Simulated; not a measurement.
# C2H3NSn at 2 levels of theory: results, times and hardware

C2H3NSn (SMILES C[C]1=[Sn]=[N]1) has 7 atoms, and is taken here as neutral and with spin multiplicity 3, which need not be its ground state. A run at the PBE0/def2-TZVPD level (194 basis functions) took 9.0 s, on 2 threads of an Arm Neoverse V1.

Neighbour distances include: Sn–N 2.21 Å, Sn–C 2.16 Å, C–N 1.26 Å, C–C 1.49 Å. Single point, run with an electronic-structure code. Settings: def2-TZVPD (194 functions); unrestricted; core potential. PBE0 took 9.0 s on 2 threads of an Arm Neoverse V1. Result: energy −346.89006 hartree.

Another geometry was used too. Neighbour distances include: Sn–N 2.15 Å, Sn–C 2.14 Å, C–N 1.27 Å, C–C 1.48 Å. Single point, run with an electronic-structure code. Settings: def2-SVP (83 functions); unrestricted; no search from other starts; core potential. r²SCAN-D4 took 2.6 s on 2 threads of an Arm Neoverse V1. Result: energy −346.88150 hartree.

The PBE0/def2-TZVPD run was launched with `dft run input.yaml --threads 2 --pin off --max-ram 4350MiB --events-out events.jsonl --progress --plain --runs-dir runs`.

Times are wall-clock times, each measured once on a shared host, where other jobs can slow it. The times of the program are those of a development build of December 2026. Unless noted, its times include a search for a lower state from other starts. Results belong to these settings; their convergence is not shown here.
